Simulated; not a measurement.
# The cost of calculations on C6H18Cl2Si3

C6H18Cl2Si3 has 29 atoms, and is taken here as neutral and with spin multiplicity 1. A run at the RPA@PBE/def2-SVP level (264 basis functions) took 17 s, on 4 threads of an Arm Neoverse V1, building on an earlier run. Every run below took under a minute.

Neighbour distances: Si–Cl 2.11 Å, Si–Si 2.34 Å, Si–C 1.88 Å, C–H 1.10 Å. Single points, computed with an electronic-structure code. Settings: no search from other starts. Each run used 4 threads of an Arm Neoverse V1.

| Method | Basis | Energy (hartree) | Correlation energy (hartree) | HOMO–LUMO gap (eV) | Wall time | Notes |
| --- | --- | --- | --- | --- | --- | --- |
| PBE-D4 | def2-SVP (264 functions) | −2026.66134 | – | 4.69 | 7.5 s | started from an earlier run |
| r²SCAN-D4 | def2-TZVP (479 functions) | −2028.41986 | – | 4.90 | 28 s | started from an earlier run |
| HF | STO-3G (93 functions) | −2001.18188 | – | 15.51 | 0.95 s |  |
| PBE0-D4 | def2-SVP (264 functions) | −2026.88519 | – | 6.60 | 14 s | started from an earlier run |
| MP2 | def2-SVP (264 functions) | −2024.36516 | −1.42919 | – | 12 s | 31 frozen orbitals; started from an earlier run |
| RPA@PBE | def2-SVP (264 functions) | −2025.27926 | −2.43156 | – | 17 s | 31 frozen orbitals; started from an earlier run |

No ratio to PBE-D4/def2-SVP is drawn for the higher levels, because of different settings or a start from an earlier run.

The RPA@PBE/def2-SVP run was launched with `dft run in.yaml --threads 4 --pin off --events-out ev --progress --plain --max-ram 6963MiB`.

Times are wall-clock times, each measured once on a shared host, where other jobs can slow it. The program was a development build of December 2026, and later builds may differ in speed. The results hold for the settings shown, and need not be converged.
